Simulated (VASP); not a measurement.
# LiTeO3 at 3 levels of theory: results, times and hardware

The system is a crystal of composition LiTeO3. A relaxation of cell and atoms at the r²SCAN level (5 atoms, 6×6×6 k mesh) finished in 3.3 min in VASP, with 1 MPI rank on an Intel Xeon 6975P-C (Granite Rapids). Every run below took under five minutes.

Starting cell: 5 atoms, space group Pm-3m, edges of 3.720 Å, angles of 90°, 10.30 Å³ per atom. Relaxations of cell and atoms, computed with VASP 6.6.1. Settings: plane waves to 600 eV with PAW (Li_sv, O, Te); no spin polarisation.
- LDA (5×5×5 mesh): 42 s with 1 MPI rank on an AMD EPYC 9R45 (Zen 5); relaxed volume 12.64 Å³/atom, no gap
- PBEsol (6×6×6 mesh): 1.8 min with 1 MPI rank on an Intel Xeon Platinum 8259CL (Cascade Lake); relaxed volume 12.91 Å³/atom, no gap
- r²SCAN (6×6×6 mesh): 3.3 min with 1 MPI rank on an Intel Xeon 6975P-C (Granite Rapids); relaxed volume 12.81 Å³/atom, no gap

No ratio to LDA is drawn for r²SCAN, since the runs differ in hardware and settings. The cell relaxes to 12.81 Å³ per atom with r²SCAN, against 12.91 with PBEsol. The time of r²SCAN includes a first step with PBE, which took 7.7 s.

Each step of the r²SCAN run was launched with `mpirun -np 1 vasp_std > vasp.out`.

Times are wall-clock times, each measured once on a shared host, where other jobs can slow it. Results belong to these settings; their convergence is not shown here.
